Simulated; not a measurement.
# How long does RPA@PBE take for Pb2O4?

Pb2O4 has 6 atoms, and is taken here with a charge of −1 and with spin multiplicity 2. A run at the RPA@PBE/def2-TZVPD level (272 basis functions) finished in 21 s, on 4 threads of an Arm Neoverse V1, building on an earlier run. Every run below took under a minute.

Neighbour distances: Pb–Pb 3.13 Å, Pb–O 2.15 to 2.50 Å, O–O 1.29 Å. Single points, run with an electronic-structure code. Settings: def2-TZVPD (272 functions); unrestricted; no search from other starts; core potential; started from an earlier run. Each run used 4 threads of an Arm Neoverse V1.

| Method | Energy (hartree) | Correlation energy (hartree) | Wall time | Notes |
| --- | --- | --- | --- | --- |
| PBE-D4 | −686.62471 | – | 7.5 s | also forces |
| revPBE-D4 | −686.93295 | – | 7.5 s |  |
| B97M-V | −686.73751 | – | 26 s |  |
| r²SCAN-D4 | −686.88265 | – | 17 s |  |
| HF | −683.22248 | – | 23 s |  |
| PBE0-D4 | −686.51164 | – | 16 s |  |
| MP2 | −685.01465 | −1.79215 | 20 s | 12 frozen orbitals |
| RPA@PBE | −685.56315 | −2.46876 | 21 s | 12 frozen orbitals |

No ratio to PBE-D4 is drawn for the higher levels, since the runs differ in settings.

The RPA@PBE run was launched with `dft run in.yaml --threads 4 --pin off --events-out ev --progress --plain --max-ram 4787MiB`.

Times are wall-clock times, each measured once on a shared host, where other jobs can slow it. The program was a development build of December 2026, and later builds may differ in speed. The results hold for the settings shown, and need not be converged.
